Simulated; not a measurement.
# C5H8B2: results and run times by method

C5H8B2 (SMILES BC1=CBC=C1C) has 15 atoms, and is taken here as neutral and with spin multiplicity 1. A run at the CCSD(T)/def2-SVP level (138 basis functions) finished in 17 s, on 2 threads of an Intel Xeon 6975P-C (Granite Rapids). Every run below took under a minute.

Neighbour distances: C–C 1.36 to 1.54 Å, B–C 1.54 to 1.61 Å, C–H 1.09 to 1.11 Å, B–H 1.21 Å. Single points, run with an electronic-structure code. Each one ran with 2 threads of an Intel Xeon 6975P-C (Granite Rapids).

| Method | Basis | Energy (hartree) | Correlation energy (hartree) | Wall time | Notes |
| --- | --- | --- | --- | --- | --- |
| MP2 | def2-TZVPP (329 functions) | −244.37561 | −0.98669 | 12 s | 7 frozen orbitals |
| CCSD(T) | def2-SVP (138 functions) | −244.04469 | −0.91776 | 17 s | 7 frozen orbitals |

No cost ratio is given, since the runs differ in settings.

Another geometry was used too. Neighbour distances: C–C 1.35 to 1.52 Å, B–C 1.54 to 1.59 Å, C–H 1.08 to 1.09 Å, B–H 1.17 Å. Single point, computed with an electronic-structure code. Settings: def2-SVP (138 functions); no search from other starts. r²SCAN-D4 took 1.6 s on 2 threads of an Intel Xeon 6975P-C (Granite Rapids). Result: energy −244.62749 hartree, HOMO–LUMO gap 1.81 eV.

The CCSD(T)/def2-SVP run was launched with `dft run input.yaml --threads 2 --pin off --max-ram 5220MiB --events-out events.jsonl --progress --plain --runs-dir runs`.

Times are wall-clock times, each measured once on a shared host, where other jobs can slow it. The program was a development build of December 2026, and later builds may differ in speed. Unless noted, its times include a search for a lower state from other starts. Results belong to these settings; their convergence is not shown here.
